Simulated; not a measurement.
Be2SeO2: results and run times by method

The system is a crystal of composition Be2SeO2. A run at the r²SCAN level (5 atoms, 12×12×12 k mesh) needed 20 s, on 1 thread of an AMD EPYC 9R45 (Zen 5). Every run below took under five minutes.

Cell: 5 atoms, space group R3m, edges of 12.311 Å, angles of 12.6°, 15.44 Å³ per atom. Single points with forces and stress, computed with an electronic-structure code. Settings: a 12×12×12 k mesh; no spin polarisation. Each one ran with 1 thread of an AMD EPYC 9R45 (Zen 5).

Method  Basis        Gap (eV)  Pressure (GPa)  Largest force (eV/Å)  Wall time  Notes
PBE     PAW, 420 eV  none      0.0             0.002                 72 s       also bands on a path, DOS, Bader charges, populations and fields on a grid
r²SCAN  PAW, 500 eV  none      −1.9            0.013                 20 s

No cost ratio is given, since the runs differ in settings.

The r²SCAN run was launched with:
    dft run input.yaml --threads 1 --pin off --max-ram 2560MiB --backend cpu --events-out ev --progress --plain --runs-dir out

Each time is the wall time of a single run on a host shared with other jobs, which makes it rough. The times of the program are those of a development build of December 2026. Results belong to these settings; their convergence is not shown here.
